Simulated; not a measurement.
Timings for SiN2H9: PBE and PBE0

SiN2H9 (SMILES N[SiH3].[NH4+]) has 12 atoms, and is taken here with a charge of +1 and with spin multiplicity 1. A geometry optimisation at the PBE0-D4/def2-TZVP level (153 basis functions) finished in 1.9 min, on 4 threads of an AMD EPYC 7B13 (Zen 3). Every run below took under five minutes.

Neighbour distances at the start: Si–N 1.71 Å, Si–H 1.50 to 1.58 Å, N–H 1.02 to 1.10 Å. No bond of normal length joins NH4 and SiNH5, which come within 1.36 Å. Geometry optimisation, run with an electronic-structure code. Settings: def2-TZVP (153 functions). PBE0-D4 took 1.9 min on 4 threads of an AMD EPYC 7B13 (Zen 3). Result: energy −404.00814 hartree.

Neighbour distances at the start: Si–N 1.71 Å, Si–H 1.45 to 1.56 Å, N–H 1.01 to 1.11 Å. No bond of normal length joins NH4 and SiNH5, which come within 1.37 Å. Geometry optimisation, computed with an electronic-structure code. Settings: def2-SVP (91 functions). PBE-D4 took 11 s on 4 threads of an AMD EPYC 7B13 (Zen 3). Result: energy −403.69967 hartree.

The PBE0-D4/def2-TZVP run was launched with:
    dft run in.yaml --threads 4 --pin off --events-out ev --progress --plain --max-ram 9574MiB

Each time is the wall time of a single run on a host shared with other jobs, which makes it rough. The program was a development build of December 2026, and later builds may differ in speed. Unless noted, its times include a search for a lower state from other starts. Results belong to these settings; their convergence is not shown here.
